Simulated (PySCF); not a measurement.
# C3H12SSi2: results and run times by method

C3H12SSi2 (SMILES C[SiH](C)[SiH](C)S) has 18 atoms, and is taken here as neutral and with spin multiplicity 1. An NMR calculation at the PBE0/pcSseg-1 level (183 basis functions) finished in 21 s in PySCF, on 1 thread of an Intel Xeon Platinum 8581C (Emerald Rapids). Every run below took under a minute.

Neighbour distances include: Si–S 2.18 Å, Si–Si 2.33 Å, Si–C 1.90 to 1.91 Å, S–H 1.32 Å. NMR calculations, computed with PySCF 2.14.0 (with in-house routines). Settings: density fitting. Each one ran with 1 thread of an Intel Xeon Platinum 8581C (Emerald Rapids).
- OLYP (6-31G*, 120 functions): 19 s; mean C shielding 195.9 ppm, mean H shielding 31.55 ppm, HOMO–LUMO gap 4.97 eV
- PBE0 (pcSseg-1, 183 functions): 21 s; mean C shielding 192.8 ppm, mean H shielding 30.78 ppm, HOMO–LUMO gap 6.81 eV

No cost ratio is given, since the runs differ in settings.

Times are wall-clock times, each measured once on a host shared with other jobs, which makes it rough. The results hold for the settings shown, and need not be converged.
